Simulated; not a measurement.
The cost of calculations on C3H5IO

C3H5IO (SMILES CC(I)=CO) has 10 atoms, and is taken here as neutral and with spin multiplicity 1. A run at the CCSD(T)/def2-TZVPP level (244 basis functions) finished in 4.8 min, on 4 threads of an Arm Neoverse V1. Every run below took under five minutes.

Neighbour distances include: C–I 2.10 Å, C–O 1.34 Å, C–C 1.33 to 1.49 Å, O–H 0.97 Å. Single points, computed with an electronic-structure code. Settings: core potential. Each run used 4 threads of an Arm Neoverse V1.

Method      Basis                       Energy (hartree)  Correlation energy (hartree)  HOMO–LUMO gap (eV)  Dipole (D)  Wall time  Notes
BLYP-D4     def2-TZVPP (244 functions)  −490.21494        –                             3.68                –           2.3 s
revPBE-D4   def2-TZVPP (244 functions)  −490.33059        –                             3.75                –           2.3 s
B97M-V      def2-TZVPP (244 functions)  −490.28494        –                             4.26                –           11 s
r²SCAN-D4   def2-TZVPP (244 functions)  −490.32999        –                             4.16                1.14        6.0 s      also forces
HSE06-D4    def2-TZVPP (244 functions)  −490.10536        –                             5.01                –           3.7 s
PBE0-D4     def2-TZVPP (244 functions)  −490.11754        –                             5.78                –           3.2 s
r²SCAN0-D4  def2-TZVPP (244 functions)  −490.27963        –                             6.06                –           6.0 s
B2PLYP      def2-TZVPP (244 functions)  −489.99563        –                             –                   –           7.0 s      8 frozen orbitals
MP2         def2-TZVP (204 functions)   −489.31001        −1.22384                      –                   –           2.9 s      8 frozen orbitals
RPA@PBE     def2-TZVPP (244 functions)  −489.82767        −1.79263                      –                   –           9.0 s      8 frozen orbitals
CCSD(T)     def2-TZVPP (244 functions)  −489.36381        −1.27468                      –                   –           4.8 min    8 frozen orbitals

At the same numerical settings on the same kind of machine, B2PLYP/def2-TZVPP took about 3.0 times as long as BLYP-D4/def2-TZVPP, RPA@PBE/def2-TZVPP about 3.9 times and CCSD(T)/def2-TZVPP about 120 times. No ratio to BLYP-D4/def2-TZVPP is drawn for r²SCAN-D4/def2-TZVPP or MP2/def2-TZVP, since the runs differ in settings.

The CCSD(T)/def2-TZVPP run was launched with:
    dft run in.yaml --threads 4 --pin off --events-out ev --progress --plain --max-ram 10444MiB

Times are wall-clock times, each measured once on a host shared with other jobs, which makes it rough. The times of the program are those of a development build of December 2026. Unless noted, its times include a search for a lower state from other starts. The results hold for the settings shown, and need not be converged.
